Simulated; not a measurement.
# The cost of calculations on Hf4B3

The system is a crystal of composition Hf4B3. A run at the r²SCAN level (14 atoms, 12×12×2 k mesh) finished in 89 s, on 1 thread of an AMD EPYC 7R43 (Zen 3).

Cell: 14 atoms, space group P-3m1, edges of 3.167, 3.167 and 23.363 Å, angles of 90°, 90° and 120°, 14.49 Å³ per atom. Single points with forces and stress, computed with an electronic-structure code. Settings: no spin polarisation. Each run used 1 thread of an AMD EPYC 7R43 (Zen 3).

| Method | Basis | k mesh | Gap (eV) | Pressure (GPa) | Largest force (eV/Å) | Wall time |
| --- | --- | --- | --- | --- | --- | --- |
| PBE | PAW, 420 eV | 6×6×1 | none | −0.1 | 0.055 | 9.1 s |
| r²SCAN | PAW, 500 eV | 12×12×2 | none | −1.4 | 0.075 | 89 s |

No cost ratio is given, since the runs differ in settings.

The r²SCAN run was launched with `dft run input.yaml --threads 1 --pin off --max-ram 2560MiB --backend cpu --events-out ev --progress --plain --runs-dir out`.

Each time is the wall time of a single run on a host shared with other jobs, which makes it rough. The program was a development build of December 2026, and later builds may differ in speed. The results hold for the settings shown, and need not be converged.
